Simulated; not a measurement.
Sn2O4 at 6 levels of theory: results, times and hardware

Sn2O4 has 6 atoms, and is taken here as neutral and with spin multiplicity 1. A run at the CCSD(T)/def2-SVP level (108 basis functions) needed 11 s, on 4 threads of an Arm Neoverse V2, building on an earlier run.

Neighbour distances: Sn–Sn 3.13 Å, Sn–O 2.23 Å, O–O 1.54 Å. Single points, computed with an electronic-structure code. Settings: no search from other starts; core potential; started from an earlier run. Each run used 4 threads of an Arm Neoverse V2.

Method        Basis                      Energy (hartree)  Correlation energy (hartree)  HOMO–LUMO gap (eV)  Wall time  Notes
PBE-D4        def2-TZVP (224 functions)  −729.29526        –                             2.60                2.5 s      also forces
r²SCAN-D4     def2-TZVP (224 functions)  −729.59604        –                             3.11                4.2 s
CAM-B3LYP-D4  def2-TZVP (224 functions)  −729.43839        –                             7.24                3.6 s
PBE0-D4       def2-TZVP (224 functions)  −729.25728        –                             4.95                3.1 s
B2PLYP        def2-TZVP (224 functions)  −728.97231        –                             –                   6.0 s      12 frozen orbitals
CCSD(T)       def2-SVP (108 functions)   −726.75286        −1.00400                      –                   11 s       12 frozen orbitals

No ratio to PBE-D4/def2-TZVP is drawn for the higher levels, since the runs differ in settings.

The CCSD(T)/def2-SVP run was launched with:
    dft run in.yaml --threads 4 --pin off --events-out ev --progress --plain --max-ram 8704MiB

Times are wall-clock times, each measured once on a host shared with other jobs, which makes it rough. The program was a development build of December 2026, and later builds may differ in speed. Results belong to these settings; their convergence is not shown here.
